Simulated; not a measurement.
# The cost of calculations on C3H5ClOS

C3H5ClOS has 11 atoms, and is taken here with a charge of +1 and with spin multiplicity 2. A run at the B2GP-PLYP/cc-pVTZ-DK level (258 basis functions) finished in 23 s, on 4 threads of an Arm Neoverse V2. Every run below took under a minute.

Neighbour distances include: C–Cl 1.75 Å, C–S 1.74 to 1.83 Å, C–O 1.39 Å, C–C 1.33 Å. Single points, computed with an electronic-structure code. Settings: unrestricted. Hardware for each run: 4 threads of an Arm Neoverse V2.
- BLYP-D4 (aug-cc-pVDZ, 191 functions): 16 s; energy −1050.57053 hartree
- B2GP-PLYP (cc-pVTZ-DK, 258 functions; 14 frozen orbitals; density fitting; also forces): 23 s; energy −1052.74405 hartree

No cost ratio is given, since the runs differ in settings.

The B2GP-PLYP/cc-pVTZ-DK run was launched with `dft run in.yaml --threads 4 --pin off --events-out ev --progress --plain --max-ram 10444MiB`.

Each time is the wall time of a single run on a host shared with other jobs, which makes it rough. The program was a development build of December 2026, and later builds may differ in speed. Unless noted, its times include a search for a lower state from other starts. Results belong to these settings; their convergence is not shown here.
